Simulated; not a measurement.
# What MP2 and CCSD(T) cost for Si3H4BrF

Si3H4BrF has 9 atoms, and is taken here as neutral and with spin multiplicity 1. A run at the CCSD(T)/def2-SVP level (120 basis functions) took 18 s, on 2 threads of an Intel Xeon Platinum 8375C (Ice Lake). Every run below took under a minute.

Neighbour distances: Si–Br 2.32 to 2.87 Å, Si–Si 2.33 to 2.47 Å, Si–F 1.66 Å, Si–H 1.49 to 1.50 Å. Single points, run with an electronic-structure code. Hardware for each run: 2 threads of an Intel Xeon Platinum 8375C (Ice Lake).

| Method | Basis | Energy (hartree) | Correlation energy (hartree) | Wall time | Notes |
| --- | --- | --- | --- | --- | --- |
| MP2 | def2-TZVPP (261 functions) | −3541.97935 | −0.87313 | 14 s | 25 frozen orbitals |
| CCSD(T) | def2-SVP (120 functions) | −3541.11478 | −0.76358 | 18 s | 25 frozen orbitals |

No ratio is drawn from the two times, since the runs differ in settings.

The CCSD(T)/def2-SVP run was launched with `dft run input.yaml --threads 2 --pin off --max-ram 4350MiB --events-out events.jsonl --progress --plain --runs-dir runs`.

Times are wall-clock times, each measured once on a host shared with other jobs, which makes it rough. The program was a development build of December 2026, and later builds may differ in speed. Unless noted, its times include a search for a lower state from other starts. The results hold for the settings shown, and need not be converged.
